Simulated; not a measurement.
# The cost of calculations on NaLiF

NaLiF has 3 atoms, and is taken here with a charge of +1 and with spin multiplicity 1. A run at the B3LYP-D4/def2-TZVPD level (92 basis functions) needed 4.5 s, on 1 thread of an Intel Xeon Platinum 8259CL (Cascade Lake). Every run below took under ten seconds.

Neighbour distances: Na–F 2.62 Å, Na–Li 2.45 Å. Single point with forces, run with an electronic-structure code. Settings: def2-TZVPD (92 functions). B3LYP-D4 took 4.5 s on 1 thread of an Intel Xeon Platinum 8259CL (Cascade Lake). Result: energy −269.40773 hartree.

Another geometry was used too. Neighbour distances: Na–F 2.62 Å, Na–Li 2.91 Å. Single point with forces, run with an electronic-structure code. Settings: def2-TZVPD (92 functions). HF took 0.61 s on 1 thread of an Arm Neoverse V2. Result: energy −268.48790 hartree.

The B3LYP-D4 run was launched with `dft run input.yaml --threads 1 --pin off --max-ram 2560MiB --backend cpu --events-out ev --progress --plain --runs-dir out`.

Times are wall-clock times, each measured once on a shared host, where other jobs can slow it. The program was a development build of December 2026, and later builds may differ in speed. Unless noted, its times include a search for a lower state from other starts. The results hold for the settings shown, and need not be converged.
